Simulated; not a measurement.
Timings for C2H5O2Si: BLYP, CCSD(T) and more

C2H5O2Si (SMILES C=C[Si](O)O) has 10 atoms, and is taken here as neutral and with spin multiplicity 2. A run at the CCSD(T)/def2-TZVPP level (236 basis functions) took 23 min, on 4 threads of an Arm Neoverse V2.

Neighbour distances include: Si–O 1.65 Å, Si–C 1.85 Å, C–C 1.33 Å, O–H 0.96 Å. Single points, run with an electronic-structure code. Settings: unrestricted. Each run used 4 threads of an Arm Neoverse V2.

Method     Basis                       Energy (hartree)  Correlation energy (hartree)  Dipole (D)  Wall time  Notes
BLYP-D4    def2-TZVPP (236 functions)  −519.25828        –                             –           3.4 s
revPBE-D4  def2-TZVPP (236 functions)  −519.18989        –                             –           3.2 s
B97M-V     def2-TZVPP (236 functions)  −519.18033        –                             –           13 s
r²SCAN-D4  def2-TZVPP (236 functions)  −519.15916        –                             1.03        8.5 s      also forces
HSE06-D4   def2-TZVPP (236 functions)  −518.90973        –                             –           5.5 s
PBE0-D4    def2-TZVPP (236 functions)  −518.92787        –                             –           5.0 s
ωB97X-V    def2-TZVPP (236 functions)  −519.17477        –                             –           13 s
B2PLYP     def2-TZVPP (236 functions)  −519.01549        –                             –           7.5 s      9 frozen orbitals
MP2        def2-QZVPP (448 functions)  −518.44597        −0.96071                      –           45 s       9 frozen orbitals
RPA@PBE    def2-TZVPP (236 functions)  −518.84172        −1.43920                      –           8.5 s      9 frozen orbitals
CCSD(T)    def2-TZVPP (236 functions)  −518.42680        −0.96199                      –           23 min     9 frozen orbitals

No ratio to BLYP-D4/def2-TZVPP is drawn for the higher levels, because of different settings or searches for a lower state.

The CCSD(T)/def2-TZVPP run was launched with:
    dft run in.yaml --threads 4 --pin off --events-out ev --progress --plain --max-ram 10444MiB

Times are wall-clock times, each measured once on a host shared with other jobs, which makes it rough. The times of the program are those of a development build of December 2026. Unless noted, its times include a search for a lower state from other starts. The results hold for the settings shown, and need not be converged.
